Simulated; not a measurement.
Timings for CH9AlNSi: HF and r²SCAN

CH9AlNSi (SMILES C[NH2+][AlH2-][SiH2+]) has 13 atoms, and is taken here with a charge of +1 and with spin multiplicity 1. A run at the r²SCAN-D4/def2-SVP level (109 basis functions) took 1.6 s, on 2 threads of an Intel Xeon 6975P-C (Granite Rapids).

Neighbour distances include: Al–Si 2.53 Å, Al–N 2.01 Å, C–N 1.48 Å, Si–H 1.48 Å. Single points, computed with an electronic-structure code. Hardware for each run: 2 threads of an Intel Xeon 6975P-C (Granite Rapids).

Method     Basis                     Energy (hartree)  HOMO–LUMO gap (eV)  Wall time  Notes
r²SCAN-D4  def2-SVP (109 functions)  −629.55031        2.67                1.6 s      no search from other starts
HF         STO-3G (37 functions)     −620.86338        –                   0.14 s

No cost ratio is given, since the runs differ in settings.

The r²SCAN-D4/def2-SVP run was launched with:
    dft run input.yaml --threads 2 --pin off --max-ram 4350MiB --events-out events.jsonl --progress --plain --runs-dir runs

Times are wall-clock times, each measured once on a shared host, where other jobs can slow it. The times of the program are those of a development build of December 2026. Unless noted, its times include a search for a lower state from other starts. The results hold for the settings shown, and need not be converged.
